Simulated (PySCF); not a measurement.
# C7H7NO at 2 levels of theory: results, times and hardware

C7H7NO (SMILES N#CCC1=CCC=CO1) has 16 atoms, and is taken here as neutral and with spin multiplicity 1. An NMR calculation at the B97-2/pcSseg-1 level (188 basis functions) finished in 51 s in PySCF, on 1 thread of an AMD EPYC.

Neighbour distances: C–O 1.37 Å, C–N 1.14 Å, C–C 1.32 to 1.51 Å, C–H 1.08 to 1.10 Å. NMR calculation, computed with PySCF 2.14.0 (with in-house routines). Settings: pcSseg-1 (188 functions); density fitting; continuum solvent, acetonitrile. B97-2 took 51 s on 1 thread of an AMD EPYC. Result: mean C shielding 88.9 ppm, mean H shielding 27.55 ppm, HOMO–LUMO gap 5.81 eV.

Another geometry was used too. Neighbour distances: C–O 1.37 Å, C–N 1.15 Å, C–C 1.32 to 1.51 Å, C–H 1.08 to 1.10 Å. Single point, computed with PySCF 2.14.0 (with in-house routines). Settings: def2-SVP (161 functions); density fitting. BLYP took 50 s on 1 thread of an AMD EPYC. Result: energy −400.42816 hartree, HOMO–LUMO gap 4.14 eV, dipole 3.27 D.

Each time is the wall time of a single run on a shared host, where other jobs can slow it. Results belong to these settings; their convergence is not shown here.
